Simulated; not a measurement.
# The cost of calculations on C8H11ClS

C8H11ClS (SMILES C[S+](C)c1ccccc1.[Cl-]) has 21 atoms, and is taken here as neutral and with spin multiplicity 1. A run at the RPA@PBE/def2-SVP level (203 basis functions) needed 8.5 s, on 4 threads of an Arm Neoverse V1, building on an earlier run.

Neighbour distances: C–S 1.81 to 1.87 Å, C–C 1.40 Å, C–H 1.09 to 1.10 Å. No bond of normal length joins C8H11S and Cl, which come within 2.44 Å. Single points, run with an electronic-structure code. Settings: no search from other starts. Hardware for each run: 4 threads of an Arm Neoverse V1.

| Method | Basis | Energy (hartree) | Correlation energy (hartree) | HOMO–LUMO gap (eV) | Dipole (D) | Wall time | Notes |
| --- | --- | --- | --- | --- | --- | --- | --- |
| PBE-D4 | def2-SVP (203 functions) | −1168.57236 | – | 2.03 | – | 3.6 s | started from an earlier run |
| r²SCAN-D4 | def2-TZVP (388 functions) | −1169.73133 | – | 2.82 | 9.49 | 18 s | started from an earlier run; also forces |
| HF | 6-31G (120 functions) | −1166.10246 | – | 10.62 | – | 1.4 s |  |
| B3LYP | def2-SVPD (302 functions) | −1169.39536 | – | – | 10.08 | 16 s | also forces |
| HSE06-D4 | def2-TZVP (388 functions) | −1169.28132 | – | 3.70 | – | 17 s | started from an earlier run |
| PBE0-D4 | def2-SVP (203 functions) | −1168.68079 | – | 4.09 | – | 6.0 s | started from an earlier run |
| B2PLYP | 6-31G (120 functions) | −1168.81707 | – | – | – | 4.4 s | 18 frozen orbitals |
| MP2 | def2-SVP (203 functions) | −1167.16820 | −1.35273 | – | – | 6.0 s | 18 frozen orbitals; started from an earlier run |
| RPA@PBE | def2-SVP (203 functions) | −1167.91534 | −2.18097 | – | – | 8.5 s | 18 frozen orbitals; started from an earlier run |

At the same numerical settings on the same kind of machine, B2PLYP/6-31G took about 3.2 times as long as HF/6-31G. No ratio to HF/6-31G is drawn for the other higher levels, since the runs differ in settings.

The RPA@PBE/def2-SVP run was launched with `dft run in.yaml --threads 4 --pin off --events-out ev --progress --plain --max-ram 6963MiB`.

Times are wall-clock times, each measured once on a shared host, where other jobs can slow it. The program was a development build of December 2026, and later builds may differ in speed. The results hold for the settings shown, and need not be converged.
